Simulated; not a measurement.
# C5H4 at 2 levels of theory: results, times and hardware

C5H4 (SMILES C=C=C1C=C1) has 9 atoms, and is taken here as neutral and with spin multiplicity 3, which need not be its ground state. A run at the B2PLYP/x2c-TZVPPall level (211 basis functions) needed 22 s, on 2 threads of an Intel Xeon 6975P-C (Granite Rapids). Every run below took under a minute.

Neighbour distances: C–C 1.15 to 1.61 Å, C–H 0.86 to 1.32 Å. The geometry need not be a minimum. Single point with forces, computed with an electronic-structure code. Settings: def2-TZVP (179 functions); unrestricted. BHLYP-D4 took 5.5 s on 2 threads of an Intel Xeon 6975P-C (Granite Rapids). Result: energy −192.44868 hartree, dipole 1.23 D.

Another geometry was used too. Neighbour distances: C–C 1.19 to 1.33 Å, C–H 0.99 to 1.00 Å. The geometry need not be a minimum. Single point with forces, run with an electronic-structure code. Settings: x2c-TZVPPall (211 functions); unrestricted. B2PLYP (5 frozen orbitals) took 22 s on 2 threads of an Intel Xeon 6975P-C (Granite Rapids). Result: energy −192.49848 hartree.

The B2PLYP/x2c-TZVPPall run was launched with `dft run in.yaml --threads 2 --pin off --events-out ev --progress --plain --max-ram 4352MiB`.

Times are wall-clock times, each measured once on a host shared with other jobs, which makes it rough. The times of the program are those of a development build of December 2026. Unless noted, its times include a search for a lower state from other starts. Results belong to these settings; their convergence is not shown here.
